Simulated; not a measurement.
# C10H8Br2Ru at 4 levels of theory: results, times and hardware

C10H8Br2Ru has 21 atoms, and is taken here as neutral and with spin multiplicity 3, which need not be its ground state. A run at the MP2/def2-SVP level (275 basis functions) took 44 s, on 4 threads of an Intel Xeon Platinum 8488C (Sapphire Rapids), building on an earlier run. Every run below took under a minute.

Neighbour distances: Ru–C 2.20 to 2.52 Å, C–Br 1.87 to 1.89 Å, C–C 1.42 to 1.44 Å, C–H 1.09 Å. Single points, computed with an electronic-structure code. Settings: def2-SVP (275 functions); unrestricted; no search from other starts; core potential; started from an earlier run. Each one ran with 4 threads of an Intel Xeon Platinum 8488C (Sapphire Rapids).

| Method | Energy (hartree) | Correlation energy (hartree) | Wall time | Notes |
| --- | --- | --- | --- | --- |
| PBE-D4 | −5626.94754 | – | 12 s |  |
| r²SCAN-D4 | −5627.96426 | – | 25 s |  |
| PBE0-D4 | −5627.11793 | – | 31 s |  |
| MP2 | −5623.48737 | −2.19786 | 44 s | 28 frozen orbitals |

No ratio to PBE-D4 is drawn for r²SCAN-D4, PBE0-D4 or MP2, because of a start from an earlier run. ⟨S²⟩ of the unrestricted determinant reaches 2.22, against 2.00 for a pure spin state.

The MP2 run was launched with `dft run in.yaml --threads 4 --pin off --events-out ev --progress --plain --max-ram 6963MiB`.

Times are wall-clock times, each measured once on a shared host, where other jobs can slow it. The times of the program are those of a development build of December 2026. Results belong to these settings; their convergence is not shown here.
